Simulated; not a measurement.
# C4H2ClFO2: results and run times by method

C4H2ClFO2 (SMILES FC1=C(Cl)OC=CO1) has 10 atoms, and is taken here as neutral and with spin multiplicity 1. A run at the r²SCAN-D4/def2-SVP level (126 basis functions) needed 2.9 s, on 2 threads of an AMD EPYC 7R43 (Zen 3).

Neighbour distances include: C–Cl 1.71 Å, C–F 1.33 Å, C–O 1.37 to 1.39 Å, C–C 1.32 to 1.33 Å. Single points, run with an electronic-structure code. Hardware for each run: 2 threads of an AMD EPYC 7R43 (Zen 3).
- r²SCAN-D4 (def2-SVP, 126 functions; no search from other starts): 2.9 s; energy −863.34917 hartree
- HF (STO-3G, 46 functions): 0.38 s; energy −851.01246 hartree

No ratio is drawn from the two times, since the runs differ in settings.

The r²SCAN-D4/def2-SVP run was launched with `dft run input.yaml --threads 2 --pin off --max-ram 4350MiB --events-out events.jsonl --progress --plain --runs-dir runs`.

Times are wall-clock times, each measured once on a host shared with other jobs, which makes it rough. The program was a development build of December 2026, and later builds may differ in speed. Unless noted, its times include a search for a lower state from other starts. Results belong to these settings; their convergence is not shown here.
